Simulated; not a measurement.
# What PBE and PBE0 cost for Al13P13H34

Al13P13H34 has 60 atoms, and is taken here as neutral and with spin multiplicity 1. A run at the PBE0-D4/def2-SVP level (638 basis functions) needed 5.5 s, on one NVIDIA H100 GPU and 4 threads of an AMD EPYC 7R13 (Zen 3), building on an earlier run. Every run below took under ten seconds.

Neighbour distances: Al–P 2.35 to 2.48 Å, P–H 1.42 to 1.43 Å, Al–H 1.58 to 1.62 Å. Single points, computed with an electronic-structure code. Settings: def2-SVP (638 functions); no search from other starts; density fitting; started from an earlier run. Each one ran with one NVIDIA H100 GPU and 4 threads of an AMD EPYC 7R13 (Zen 3).

| Method | Energy (hartree) | HOMO–LUMO gap (eV) | Dipole (D) | Wall time | Notes |
| --- | --- | --- | --- | --- | --- |
| PBE-D4 | −7604.20920 | 3.77 | 3.27 | 4.7 s | also forces |
| r²SCAN-D4 | −7607.40836 | 4.18 | – | 4.6 s |  |
| PBE0-D4 | −7604.98536 | 5.56 | – | 5.5 s |  |

No ratio to PBE-D4 is drawn for r²SCAN-D4 or PBE0-D4, since the runs differ in settings.

The PBE0-D4 run was launched with `dft run in.yaml --threads 4 --pin off --events-out ev --progress --plain --max-ram 46080MiB --backend cuda --devices 0, --max-vram 37GiB`.

Times are wall-clock times, each measured once on a host shared with other jobs, which makes it rough. Other jobs may have used the GPU too. The program was a development build of December 2026, and later builds may differ in speed. The results hold for the settings shown, and need not be converged.
